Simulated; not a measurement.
# The cost of calculations on C2H10AsBO

C2H10AsBO has 15 atoms, and is taken here as neutral and with spin multiplicity 1. A run at the CCSD(T)/def2-SVP level (138 basis functions) finished in 25 s, on 4 threads of an Arm Neoverse V1.

Neighbour distances include: B–O 1.37 Å, B–C 1.57 Å, As–H 1.52 Å, O–H 0.96 Å. No bond of normal length joins C2H7BO and AsH3, which come within 3.05 Å. Single points, computed with an electronic-structure code. Hardware for each run: 4 threads of an Arm Neoverse V1.

| Method | Basis | Energy (hartree) | Correlation energy (hartree) | HOMO–LUMO gap (eV) | Dipole (D) | Wall time | Notes |
| --- | --- | --- | --- | --- | --- | --- | --- |
| LDA | def2-TZVPP (312 functions) | −2413.38758 | – | 5.96 | – | 2.1 s |  |
| revPBE-D4 | def2-TZVPP (312 functions) | −2418.09897 | – | 6.14 | – | 3.4 s |  |
| B97M-V | def2-TZVPP (312 functions) | −2417.89089 | – | 6.69 | – | 16 s |  |
| r²SCAN-D4 | def2-TZVPP (312 functions) | −2418.19333 | – | 6.71 | 1.11 | 7.5 s | also forces |
| HSE06-D4 | def2-TZVPP (312 functions) | −2417.81201 | – | 7.37 | – | 6.0 s |  |
| LC-ωPBE | def2-TZVPP (312 functions) | −2417.89840 | – | 12.86 | – | 4.4 s |  |
| PBE0-D4 | def2-TZVPP (312 functions) | −2417.82198 | – | 8.14 | – | 6.0 s |  |
| B2PLYP | def2-TZVPP (312 functions) | −2417.77626 | – | – | – | 11 s | 13 frozen orbitals |
| MP2 | def2-TZVPP (312 functions) | −2416.42757 | −0.99123 | – | – | 7.5 s | 13 frozen orbitals |
| RPA@PBE | def2-TZVPP (312 functions) | −2417.01512 | −1.64152 | – | – | 11 s | 13 frozen orbitals |
| CCSD(T) | def2-SVP (138 functions) | −2415.85320 | −0.90245 | – | – | 25 s | 13 frozen orbitals |

On like hardware and at like settings, B2PLYP/def2-TZVPP took about 5.0 times as long as LDA/def2-TZVPP, MP2/def2-TZVPP about 3.6 times and RPA@PBE/def2-TZVPP about 5.0 times. No ratio to LDA/def2-TZVPP is drawn for r²SCAN-D4/def2-TZVPP or CCSD(T)/def2-SVP, since the runs differ in settings.

The CCSD(T)/def2-SVP run was launched with `dft run in.yaml --threads 4 --pin off --events-out ev --progress --plain --max-ram 11315MiB`.

Each time is the wall time of a single run on a shared host, where other jobs can slow it. The program was a development build of December 2026, and later builds may differ in speed. Unless noted, its times include a search for a lower state from other starts. Results belong to these settings; their convergence is not shown here.
